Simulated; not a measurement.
# What PBE and PBE0 cost for MgAlHCl

MgAlHCl has 4 atoms, and is taken here as neutral and with spin multiplicity 2. A geometry optimisation at the PBE0-D4/def2-TZVP level (112 basis functions) needed 9.0 s, on 2 threads of an Intel Xeon 6975P-C (Granite Rapids). Every run below took under a minute.

Neighbour distances at the start: Mg–Cl 2.23 Å, Mg–Al 2.89 Å, Mg–H 1.88 Å. Geometry optimisation, computed with an electronic-structure code. Settings: def2-TZVP (112 functions); unrestricted. PBE0-D4 took 9.0 s on 2 threads of an Intel Xeon 6975P-C (Granite Rapids). Result: energy −902.98097 hartree, dipole 3.10 D.

Neighbour distances at the start: Mg–Cl 2.20 Å, Mg–Al 2.72 Å, Mg–H 1.72 Å. Geometry optimisation, run with an electronic-structure code. Settings: def2-SVP (59 functions); unrestricted. PBE-D4 took 12 s on 2 threads of an Intel Xeon 6975P-C (Granite Rapids). Result: energy −902.58638 hartree, dipole 2.89 D.

The PBE0-D4/def2-TZVP run was launched with `dft run in.yaml --threads 2 --pin off --events-out ev --progress --plain --max-ram 4352MiB`.

Times are wall-clock times, each measured once on a host shared with other jobs, which makes it rough. The program was a development build of December 2026, and later builds may differ in speed. Unless noted, its times include a search for a lower state from other starts. The results hold for the settings shown, and need not be converged.
